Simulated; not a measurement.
# Timings for GeSOF2: HF and r²SCAN

GeSOF2 (SMILES [F][Ge-2][F].[O+]#[S+]) has 5 atoms, and is taken here as neutral and with spin multiplicity 1. A run at the r²SCAN-D4/def2-SVP level (92 basis functions) finished in 4.2 s, on 1 thread of an Arm Neoverse V1. Every run below took under ten seconds.

Neighbour distances: Ge–F 1.84 Å, S–O 1.48 Å. No bond of normal length joins GeF2 and SO, which come within 2.40 Å. Single points, run with an electronic-structure code. Each run used 1 thread of an Arm Neoverse V1.

| Method | Basis | Energy (hartree) | Wall time | Notes |
| --- | --- | --- | --- | --- |
| r²SCAN-D4 | def2-SVP (92 functions) | −2749.32099 | 4.2 s | no search from other starts |
| HF | STO-3G (42 functions) | −2714.70502 | 0.85 s |  |

No ratio is drawn from the two times, since the runs differ in settings.

The r²SCAN-D4/def2-SVP run was launched with `dft run input.yaml --threads 1 --pin off --max-ram 2610MiB --events-out events.jsonl --progress --plain --runs-dir runs`.

Times are wall-clock times, each measured once on a host shared with other jobs, which makes it rough. The times of the program are those of a development build of December 2026. Unless noted, its times include a search for a lower state from other starts. Results belong to these settings; their convergence is not shown here.
